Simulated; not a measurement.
The cost of calculations on Mg9S9

Mg9S9 has 18 atoms, and is taken here as neutral and with spin multiplicity 1. A run at the RPA@PBE/def2-SVP level (324 basis functions) needed 5.5 s, on one NVIDIA H100 GPU and 2 threads of an AMD EPYC 7R13 (Zen 3), building on an earlier run.

Neighbour distances: Mg–S 2.37 to 2.68 Å, Mg–Mg 3.08 to 3.48 Å. Single points, run with an electronic-structure code. Settings: no search from other starts.

Method     Basis                      Energy (hartree)  Correlation energy (hartree)  HOMO–LUMO gap (eV)  Wall time  Hardware                                            Notes
PBE-D4     def2-SVP (324 functions)   −5381.29394       –                             2.65                4.6 s      1 × NVIDIA H100 + 2 threads, AMD EPYC 7R13 (Zen 3)  started from an earlier run
r²SCAN-D4  def2-TZVP (621 functions)  −5385.32821       –                             3.29                5.5 s      1 × NVIDIA H100 + 2 threads, AMD EPYC 7R13 (Zen 3)  density fitting; started from an earlier run
HF         STO-3G (162 functions)     −5313.69471       –                             10.72               7.5 s      2 threads, AMD EPYC 7R13 (Zen 3)
PBE0-D4    def2-SVP (324 functions)   −5381.78545       –                             4.39                4.9 s      1 × NVIDIA H100 + 2 threads, AMD EPYC 7R13 (Zen 3)  started from an earlier run
MP2        def2-SVP (324 functions)   −5375.22598       −1.50832                      –                   3.8 s      1 × NVIDIA H100 + 2 threads, AMD EPYC 7R13 (Zen 3)  54 frozen orbitals; started from an earlier run
RPA@PBE    def2-SVP (324 functions)   −5376.03468       −2.46235                      –                   5.5 s      1 × NVIDIA H100 + 2 threads, AMD EPYC 7R13 (Zen 3)  54 frozen orbitals; started from an earlier run

No ratio to PBE-D4/def2-SVP is drawn for the higher levels, because of different settings or a start from an earlier run.

The RPA@PBE/def2-SVP run was launched with:
    dft run in.yaml --threads 2 --pin off --events-out ev --progress --plain --max-ram 22528MiB --backend cuda --devices 0, --max-vram 18GiB

Times are wall-clock times, each measured once on a shared host, where other jobs can slow it. Other jobs may have used the GPU too. The times of the program are those of a development build of December 2026. The results hold for the settings shown, and need not be converged.
